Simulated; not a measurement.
# C7H4BN at 2 levels of theory: results, times and hardware

C7H4BN (SMILES C#CC1=CBC=C1C#N) has 13 atoms, and is taken here as neutral and with spin multiplicity 1. A run at the r²SCAN-D4/def2-SVP level (146 basis functions) needed 5.4 s, on 2 threads of an Intel Xeon at 2.5 GHz (Skylake/Cascade Lake).

Neighbour distances include: C–N 1.15 Å, C–C 1.20 to 1.51 Å, B–C 1.55 to 1.58 Å, C–H 1.05 to 1.08 Å. Single points, computed with an electronic-structure code. Each one ran with 2 threads of an Intel Xeon at 2.5 GHz (Skylake/Cascade Lake).

| Method | Basis | Energy (hartree) | HOMO–LUMO gap (eV) | Wall time | Notes |
| --- | --- | --- | --- | --- | --- |
| r²SCAN-D4 | def2-SVP (146 functions) | −348.13660 | 1.68 | 5.4 s | no search from other starts |
| HF | STO-3G (49 functions) | −342.09842 | – | 1.1 s |  |

No cost ratio is given, since the runs differ in settings.

The r²SCAN-D4/def2-SVP run was launched with `dft run input.yaml --threads 2 --pin off --max-ram 5220MiB --events-out events.jsonl --progress --plain --runs-dir runs`.

Times are wall-clock times, each measured once on a shared host, where other jobs can slow it. The program was a development build of December 2026, and later builds may differ in speed. Unless noted, its times include a search for a lower state from other starts. Results belong to these settings; their convergence is not shown here.
